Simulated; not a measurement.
What r²SCAN and PBE0-DH cost for C2H6GeS

C2H6GeS (SMILES SC=[CH][GeH3]) has 10 atoms, and is taken here as neutral and with spin multiplicity 3, which need not be its ground state. A run at the PBE0-DH/ANO-RCC-VTZP level (221 basis functions) finished in 20 s, on 4 threads of an Intel Xeon at 2.8 GHz.

Neighbour distances include: Ge–C 1.94 Å, C–S 1.76 Å, C–C 1.33 Å, Ge–H 1.49 Å. Single point, run with an electronic-structure code. Settings: def2-SVP (108 functions); unrestricted; no search from other starts. r²SCAN-D4 took 1.9 s on 2 threads of an Intel Xeon 6975P-C (Granite Rapids). Result: energy −2554.31540 hartree.

Another geometry was used too. Neighbour distances include: Ge–C 1.94 Å, C–S 1.75 Å, C–C 1.33 Å, Ge–H 1.54 Å. Single point, run with an electronic-structure code. Settings: ANO-RCC-VTZP (221 functions); unrestricted. PBE0-DH (16 frozen orbitals) took 20 s on 4 threads of an Intel Xeon at 2.8 GHz. Result: energy −2577.22160 hartree.

The PBE0-DH/ANO-RCC-VTZP run was launched with:
    dft run in.yaml --threads 4 --pin off --events-out ev --progress --plain --max-ram 10444MiB

Times are wall-clock times, each measured once on a host shared with other jobs, which makes it rough. The program was a development build of December 2026, and later builds may differ in speed. Unless noted, its times include a search for a lower state from other starts. The results hold for the settings shown, and need not be converged.
